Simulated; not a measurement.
# Timings for SiTe4: PBE, CCSD(T) and more

SiTe4 has 5 atoms, and is taken here as neutral and with spin multiplicity 3, which need not be its ground state. A run at the CCSD(T)/def2-SVP level (122 basis functions) needed 2.6 min, on 4 threads of an Arm Neoverse V1, building on an earlier run. Every run below took under five minutes.

Neighbour distances: Te–Te 2.71 to 3.22 Å, Si–Te 2.48 Å. Single points, run with an electronic-structure code. Settings: unrestricted; no search from other starts; core potential; started from an earlier run. Each run used 4 threads of an Arm Neoverse V1.

| Method | Basis | Energy (hartree) | Correlation energy (hartree) | Wall time | Notes |
| --- | --- | --- | --- | --- | --- |
| PBE-D4 | def2-TZVP (237 functions) | −1361.54801 | – | 8.0 s |  |
| r²SCAN-D4 | def2-TZVP (237 functions) | −1362.08783 | – | 19 s |  |
| HF | def2-TZVP (237 functions) | −1357.01049 | – | 25 s |  |
| PBE0-D4 | def2-TZVP (237 functions) | −1361.62193 | – | 28 s |  |
| PBE-QIDH | def2-TZVP (237 functions) | −1360.84896 | – | 46 s | 21 frozen orbitals |
| MP2 | def2-TZVP (237 functions) | −1358.92443 | −1.91394 | 31 s | 21 frozen orbitals |
| CCSD(T) | def2-SVP (122 functions) | −1357.46667 | −0.60088 | 2.6 min | 21 frozen orbitals |

No ratio to PBE-D4/def2-TZVP is drawn for the higher levels, because of different settings or a start from an earlier run.

The CCSD(T)/def2-SVP run was launched with `dft run in.yaml --threads 4 --pin off --events-out ev --progress --plain --max-ram 4787MiB`.

Each time is the wall time of a single run on a shared host, where other jobs can slow it. The program was a development build of December 2026, and later builds may differ in speed. Results belong to these settings; their convergence is not shown here.
